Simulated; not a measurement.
LiSi at 15 levels of theory: results, times and hardware

LiSi has 2 atoms, and is taken here as neutral and with spin multiplicity 4, which need not be its ground state. A run at the full CI/cc-pVTZ level (64 basis functions) finished in 12 min, on 1 thread of an Arm Neoverse V1.

Neighbour distances: Li–Si 2.44 Å. Single points, computed with an electronic-structure code.

Method         Basis                       Energy (hartree)  Correlation energy (hartree)  Wall time  Hardware                         Notes
PBE            cc-pVTZ (64 functions)      −296.75560        –                             1.4 s      1 thread, Arm Neoverse V1        unrestricted
revPBE         cc-pVTZ (64 functions)      −296.86992        –                             1.5 s      1 thread, Arm Neoverse V1        unrestricted
r²SCAN         cc-pVTZ (64 functions)      −296.89806        –                             3.5 s      1 thread, Arm Neoverse V1        unrestricted
HF             cc-pVTZ (64 functions)      −296.33586        –                             0.30 s     1 thread, Arm Neoverse V1        unrestricted
B3LYP          cc-pVTZ (64 functions)      −296.94855        –                             1.4 s      1 thread, Arm Neoverse V1        unrestricted
PBE0           cc-pVTZ (64 functions)      −296.78756        –                             1.4 s      1 thread, Arm Neoverse V1        unrestricted
ωB97M-V        cc-pVTZ (64 functions)      −296.89359        –                             7.0 s      1 thread, Arm Neoverse V1        unrestricted
B2PLYP         cc-pVTZ (64 functions)      −296.78907        –                             2.4 s      1 thread, Arm Neoverse V1        6 frozen orbitals; unrestricted
MP2            def2-mTZVP (30 functions)   −296.91805        −0.04870                      0.24 s     1 thread, Arm Neoverse V1        6 frozen orbitals; restricted open-shell; no search from other starts; scalar-relativistic; also forces
RPA@PBE        cc-pVTZ (64 functions)      −296.49498        −0.16769                      2.0 s      1 thread, Arm Neoverse V1        6 frozen orbitals; unrestricted
MRCISD+Q(3,6)  def2-mTZVP (30 functions)   −296.39115        –                             1.1 s      1 thread, Arm Neoverse V1        frozen core; restricted open-shell
CCSD(T)        cc-pVTZ (64 functions)      −296.43243        −0.09656                      1.6 s      1 thread, Arm Neoverse V1        6 frozen orbitals; unrestricted
CCSD(T)        def2-QZVPP (105 functions)  −296.43891        −0.10063                      2.1 s      4 threads, Arm Neoverse V1       6 frozen orbitals; unrestricted
CCSDT          def2-SVPD (36 functions)    −296.30938        −0.08211                      1.9 s      1 thread, AMD EPYC 7B13 (Zen 3)  6 frozen orbitals; unrestricted
CCSDT(Q)       cc-pVTZ (64 functions)      −296.43360        −0.09773                      21 s       1 thread, Arm Neoverse V1        6 frozen orbitals; unrestricted
full CI        cc-pVTZ (64 functions)      −296.43359        –                             12 min     1 thread, Arm Neoverse V1        6 frozen orbitals; restricted open-shell

No ratio to PBE/cc-pVTZ is drawn for the higher levels, because of different hardware or settings or searches for a lower state. CCSDT(Q)/cc-pVTZ lies 1.17 millihartree below CCSD(T)/cc-pVTZ.

The full CI/cc-pVTZ run was launched with:
    dft run in.yaml --threads 1 --pin off --events-out ev --progress --plain --max-ram 2393MiB

Each time is the wall time of a single run on a shared host, where other jobs can slow it. The times of the program are those of a development build of December 2026. Unless noted, its times include a search for a lower state from other starts. The results hold for the settings shown, and need not be converged.
